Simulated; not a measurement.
# How long does HSE06 take for Ga20Al12N32?

The system is an interface cell of composition Ga20Al12N32. A run at the HSE06 level (64 atoms, 3×4×1 k mesh) took 73 s, on one NVIDIA GB300 GPU and 8 threads of an Arm Neoverse V2. Every run below took under five minutes.

Cell: 64 atoms, edges of 5.073, 3.114 and 44.063 Å, angles of 90°. Single point with forces, populations and analysis of states, computed with an electronic-structure code. Settings: plane waves to 420 eV with PAW; a 3×4×1 k mesh; no spin polarisation. HSE06 took 73 s on one NVIDIA GB300 GPU and 8 threads of an Arm Neoverse V2. Result: gap 3.52 eV, largest force 0.065 eV/Å.

Another structure of this composition, at the start: 64 atoms, edges of 5.073, 3.114 and 44.191 Å, angles of 90°. Relaxation of the atoms and part of the cell, computed with an electronic-structure code. Further output: populations. Settings: plane waves to 420 eV with PAW; a 4×6×1 k mesh; no spin polarisation. PBEsol took 25 s on one NVIDIA GB300 GPU and 8 threads of an Arm Neoverse V2. Result: gap 2.16 eV.

The HSE06 run was launched with `dft run in.yaml --threads 8 --pin off --max-ram 118750MiB --runs-dir r --events-out ev --progress --plain --backend cuda --devices 0,`.

Times are wall-clock times, each measured once on a host shared with other jobs, which makes it rough. Other jobs may have used the GPU too. The times of the program are those of a development build of December 2026. Gaps lie between the cell's highest filled and lowest empty level on the k mesh. The results hold for the settings shown, and need not be converged.
